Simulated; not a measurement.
# What PBE and PBE0 cost for C2H6BF3O

C2H6BF3O has 13 atoms, and is taken here with a charge of +1 and with spin multiplicity 2. A run at the PBE0-D4/def2-TZVP level (253 basis functions) took 6.0 s, on 4 threads of an AMD EPYC 7B13 (Zen 3), building on an earlier run.

Neighbour distances: B–F 1.30 to 1.34 Å, C–O 1.39 to 1.40 Å, C–H 1.11 to 1.14 Å. No bond of normal length joins BF3 and C2H6O, which come within 2.00 Å. Single points, computed with an electronic-structure code. Settings: def2-TZVP (253 functions); unrestricted; no search from other starts; started from an earlier run. Hardware for each run: 4 threads of an AMD EPYC 7B13 (Zen 3).
- PBE-D4: 3.0 s; energy −478.93704 hartree
- PBE0-D4: 6.0 s; energy −478.94549 hartree

No ratio is drawn from the two times, because of a start from an earlier run.

The PBE0-D4 run was launched with `dft run in.yaml --threads 4 --pin off --events-out ev --progress --plain --max-ram 4787MiB`.

Times are wall-clock times, each measured once on a host shared with other jobs, which makes it rough. The program was a development build of December 2026, and later builds may differ in speed. The results hold for the settings shown, and need not be converged.
